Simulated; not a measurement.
# C4H4Ge at 2 levels of theory: results, times and hardware

C4H4Ge has 9 atoms, and is taken here as neutral and with spin multiplicity 1. A run at the r²SCAN-D4/def2-SVP level (108 basis functions) took 2.0 s, on 2 threads of an Arm Neoverse V2.

Neighbour distances: Ge–C 1.95 Å, C–C 1.20 to 1.21 Å, Ge–H 1.64 Å, C–H 1.05 to 1.06 Å. No bond of normal length joins C2H2Ge and C2H2, which come within 2.77 Å. Single points, computed with an electronic-structure code. Hardware for each run: 2 threads of an Arm Neoverse V2.
- r²SCAN-D4 (def2-SVP, 108 functions; no search from other starts): 2.0 s; energy −2231.15828 hartree, HOMO–LUMO gap 3.13 eV
- HF (STO-3G, 42 functions): 0.20 s; energy −2203.43855 hartree

No ratio is drawn from the two times, since the runs differ in settings.

The r²SCAN-D4/def2-SVP run was launched with `dft run input.yaml --threads 2 --pin off --max-ram 5220MiB --events-out events.jsonl --progress --plain --runs-dir runs`.

Each time is the wall time of a single run on a host shared with other jobs, which makes it rough. The program was a development build of December 2026, and later builds may differ in speed. Unless noted, its times include a search for a lower state from other starts. Results belong to these settings; their convergence is not shown here.
